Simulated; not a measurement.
# GaSnH6O: results and run times by method

GaSnH6O has 9 atoms, and is taken here with a charge of +1 and with spin multiplicity 1. A run at the CCSD(T)/def2-TZVP level (165 basis functions) needed 59 s, on 2 threads of an Intel Xeon Platinum 8259CL (Cascade Lake). Every run below took under a minute.

Neighbour distances include: Sn–O 2.21 Å, Ga–O 1.90 Å, Sn–H 1.77 Å, Ga–H 1.54 Å. No bond of normal length joins GaSnH4O and H2, which come within 2.44 Å. Single points, run with an electronic-structure code. Settings: core potential. Hardware for each run: 2 threads of an Intel Xeon Platinum 8259CL (Cascade Lake).
- PBE0 (def2-TZVPD, 204 functions; also forces): 8.4 s; energy −2217.43287 hartree, HOMO–LUMO gap 5.17 eV
- CCSD(T) (def2-TZVP, 165 functions; 14 frozen orbitals): 59 s; energy −2215.59117 hartree, correlation energy −0.82809 hartree

No ratio is drawn from the two times, since the runs differ in settings.

The CCSD(T)/def2-TZVP run was launched with `dft run input.yaml --threads 2 --pin off --max-ram 4350MiB --events-out events.jsonl --progress --plain --runs-dir runs`.

Each time is the wall time of a single run on a shared host, where other jobs can slow it. The times of the program are those of a development build of December 2026. Unless noted, its times include a search for a lower state from other starts. Results belong to these settings; their convergence is not shown here.
